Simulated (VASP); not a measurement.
# ZrVB: results and run times by method

The system is a crystal of composition ZrVB. A run at the r²SCAN level (6 atoms, 10×10×5 k mesh) took 13 min in VASP, with 1 MPI rank on a virtual AMD Turin.

Cell: 6 atoms, space group P4/nmm, edges of 3.470, 3.470 and 6.773 Å, angles of 90°, 13.59 Å³ per atom. Single point with forces and stress, computed with VASP 6.6.1. Settings: plane waves to 500 eV with PAW (B, V_sv, Zr_sv); a 10×10×5 k mesh; no spin polarisation. PBE took 4.3 min with 1 MPI rank on an Intel Xeon Platinum 8481C (Sapphire Rapids). Result: no gap, pressure 0.0 GPa, largest force 0.852 eV/Å.

The forces show that the atoms are well away from equilibrium.

Another cell: 6 atoms, space group P4/nmm, edges of 3.482, 3.482 and 6.796 Å, angles of 90°, 13.73 Å³ per atom. Single point with forces and stress, run with VASP 6.6.1. Settings: plane waves to 550 eV with PAW (B, V_sv, Zr_sv); a 10×10×5 k mesh; no spin polarisation. r²SCAN took 13 min with 1 MPI rank on a virtual AMD Turin. Result: no gap, pressure −2.4 GPa, largest force 0.894 eV/Å.

The forces show that the atoms are well away from equilibrium. The time of r²SCAN includes a first step with PBE, which took 3.4 min. A busy host probably lengthened the run of r²SCAN.

Each step of the r²SCAN run was launched with `mpirun -np 1 vasp_std > vasp.out`.

Each time is the wall time of a single run on a shared host, where other jobs can slow it. Results belong to these settings; their convergence is not shown here.
